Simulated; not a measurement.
# Timings for CH2AlBrSi: HF and r²SCAN

CH2AlBrSi (SMILES C#[Si][AlH][Br]) has 6 atoms, and is taken here as neutral and with spin multiplicity 1. A run at the r²SCAN-D4/def2-SVP level (92 basis functions) needed 1.8 s, on 2 threads of an Arm Neoverse V1. Every run below took under ten seconds.

Neighbour distances include: Al–Br 2.28 Å, Al–Si 2.39 Å, Si–C 1.71 Å, Al–H 1.57 Å. Single points, run with an electronic-structure code. Each one ran with 2 threads of an Arm Neoverse V1.

| Method | Basis | Energy (hartree) | Wall time | Notes |
| --- | --- | --- | --- | --- |
| r²SCAN-D4 | def2-SVP (92 functions) | −3144.71529 | 1.8 s | no search from other starts |
| HF | STO-3G (43 functions) | −3107.69280 | 0.26 s |  |

No cost ratio is given, since the runs differ in settings.

The r²SCAN-D4/def2-SVP run was launched with `dft run input.yaml --threads 2 --pin off --max-ram 4350MiB --events-out events.jsonl --progress --plain --runs-dir runs`.

Times are wall-clock times, each measured once on a shared host, where other jobs can slow it. The times of the program are those of a development build of December 2026. Unless noted, its times include a search for a lower state from other starts. Results belong to these settings; their convergence is not shown here.
